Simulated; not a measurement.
C3H9NO3Si at 3 levels of theory: results, times and hardware

C3H9NO3Si (SMILES CCO[SiH](O)NC=O) has 17 atoms, and is taken here as neutral and with spin multiplicity 1. A run at the CCSD(T)/def2-SVP level (161 basis functions) took 53 s, on 4 threads of an Arm Neoverse V2. Every run below took under a minute.

Neighbour distances include: Si–O 1.63 to 1.65 Å, Si–N 1.78 Å, C–O 1.22 to 1.41 Å, C–N 1.36 Å. Single points, run with an electronic-structure code. Hardware for each run: 4 threads of an Arm Neoverse V2.

Method   Basis                       Energy (hartree)  Correlation energy (hartree)  Wall time  Notes
MP2      def2-TZVPP (385 functions)  −688.68130        −1.53464                      11 s       12 frozen orbitals
CCSD(T)  def2-SVP (161 functions)    −687.87531        −1.31818                      53 s       12 frozen orbitals

No cost ratio is given, since the runs differ in settings.

Another geometry was used too. Neighbour distances include: Si–O 1.61 to 1.62 Å, Si–N 1.76 Å, C–O 1.21 to 1.41 Å, C–N 1.34 Å. Single point, computed with an electronic-structure code. Settings: def2-SVP (161 functions); no search from other starts. r²SCAN-D4 took 2.3 s on 4 threads of an Arm Neoverse V2. Result: energy −689.14619 hartree.

The CCSD(T)/def2-SVP run was launched with:
    dft run input.yaml --threads 4 --pin off --max-ram 7830MiB --events-out events.jsonl --progress --plain --runs-dir runs

Each time is the wall time of a single run on a shared host, where other jobs can slow it. The times of the program are those of a development build of December 2026. Unless noted, its times include a search for a lower state from other starts. Results belong to these settings; their convergence is not shown here.
